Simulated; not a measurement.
# C4H7Li: results and run times by method

C4H7Li (SMILES [Li][CH]=C(C)C) has 12 atoms, and is taken here as neutral and with spin multiplicity 1. A run at the r²SCAN-D4/def2-SVP level (100 basis functions) took 2.0 s, on 2 threads of an Arm Neoverse V2.

Neighbour distances: C–C 1.33 to 1.52 Å, Li–C 1.88 Å, C–H 1.09 to 1.10 Å. Single points, computed with an electronic-structure code. Each run used 2 threads of an Arm Neoverse V2.
- r²SCAN-D4 (def2-SVP, 100 functions; no search from other starts): 2.0 s; energy −163.87835 hartree
- HF (STO-3G, 32 functions): 0.12 s; energy −160.96033 hartree

No cost ratio is given, since the runs differ in settings.

The r²SCAN-D4/def2-SVP run was launched with `dft run input.yaml --threads 2 --pin off --max-ram 4350MiB --events-out events.jsonl --progress --plain --runs-dir runs`.

Each time is the wall time of a single run on a shared host, where other jobs can slow it. The program was a development build of December 2026, and later builds may differ in speed. Unless noted, its times include a search for a lower state from other starts. Results belong to these settings; their convergence is not shown here.
